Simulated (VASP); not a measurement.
# IrNi2Si2 at 3 levels of theory: results, times and hardware

The system is a crystal of composition IrNi2Si2. A run at the PBE0 level (5 atoms, 3×3×3 k mesh) finished in 11 min in VASP, with 1 MPI rank on an Intel Xeon 6975P-C (Granite Rapids).

Cell: 5 atoms, space group I4/mmm, edges of 3.636, 3.636 and 5.308 Å, angles of 70°, 70° and 90°, 12.28 Å³ per atom. Single points with forces, stress and fields on a grid, computed with VASP 6.6.1. Settings: plane waves to 520 eV with PAW (Ir, Ni, Si); no spin polarisation.

| Method | k mesh | Gap (eV) | Pressure (GPa) | Largest force (eV/Å) | Wall time | Hardware | Notes |
| --- | --- | --- | --- | --- | --- | --- | --- |
| LDA | 5×5×5 | none | −0.4 | 2.665 | 2.1 min | 1 MPI rank, Intel Xeon Platinum 8375C (Ice Lake) | symmetry off |
| r²SCAN | 8×8×8 | none | 5.9 | 2.945 | 2.7 min | 1 MPI rank, Intel Xeon 6975P-C (Granite Rapids) |  |

No cost ratio is given, since the runs differ in hardware and settings. The forces show that the atoms are well away from equilibrium. The time of r²SCAN includes a first step with PBE, which took 35 s. A busy host probably lengthened the run of LDA.

Another cell: 5 atoms, space group I4/mmm, edges of 3.762, 3.762 and 5.197 Å, angles of 68.8°, 68.8° and 90°, 12.64 Å³ per atom. Single point with forces and stress, run with VASP 6.6.1. Settings: plane waves to 520 eV with PAW (Ir, Ni, Si); a 3×3×3 k mesh; no spin polarisation. PBE0 took 11 min with 1 MPI rank on an Intel Xeon 6975P-C (Granite Rapids). Result: no gap, pressure −2.6 GPa, largest force 2.133 eV/Å.

The forces show that the atoms are well away from equilibrium. The time of PBE0 includes a first step with PBE, which took 8.5 s. A busy host probably lengthened the run of PBE0.

Each step of the PBE0 run was launched with `mpirun -np 1 vasp_std > vasp.out`.

Times are wall-clock times, each measured once on a host shared with other jobs, which makes it rough. The 3×3×3 mesh is coarse, and a denser one would cost more. The results hold for the settings shown, and need not be converged.
